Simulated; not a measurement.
Timings for C2H3Si2: HF and r²SCAN

C2H3Si2 (SMILES C1=C[SiH]=[Si-]1) has 7 atoms, and is taken here with a charge of −1 and with spin multiplicity 1. A run at the r²SCAN-D4/def2-SVPD level (112 basis functions) took 3.6 s, on 2 threads of an Intel Xeon at 2.5 GHz (Skylake/Cascade Lake).

Neighbour distances include: Si–Si 2.30 Å, Si–C 1.87 to 1.88 Å, C–C 1.35 Å, Si–H 1.59 Å. Single points, run with an electronic-structure code. Hardware for each run: 2 threads of an Intel Xeon at 2.5 GHz (Skylake/Cascade Lake).

Method     Basis                      Energy (hartree)  HOMO–LUMO gap (eV)  Wall time  Notes
r²SCAN-D4  def2-SVPD (112 functions)  −656.58848        1.12                3.6 s      no search from other starts
HF         STO-3G (31 functions)      −647.44399        –                   0.41 s

No cost ratio is given, since the runs differ in settings. The highest filled level lies above zero in at least one run, where the extra charge is then held only by the finite basis.

The r²SCAN-D4/def2-SVPD run was launched with:
    dft run input.yaml --threads 2 --pin off --max-ram 4350MiB --events-out events.jsonl --progress --plain --runs-dir runs

Each time is the wall time of a single run on a shared host, where other jobs can slow it. The program was a development build of December 2026, and later builds may differ in speed. Unless noted, its times include a search for a lower state from other starts. Results belong to these settings; their convergence is not shown here.
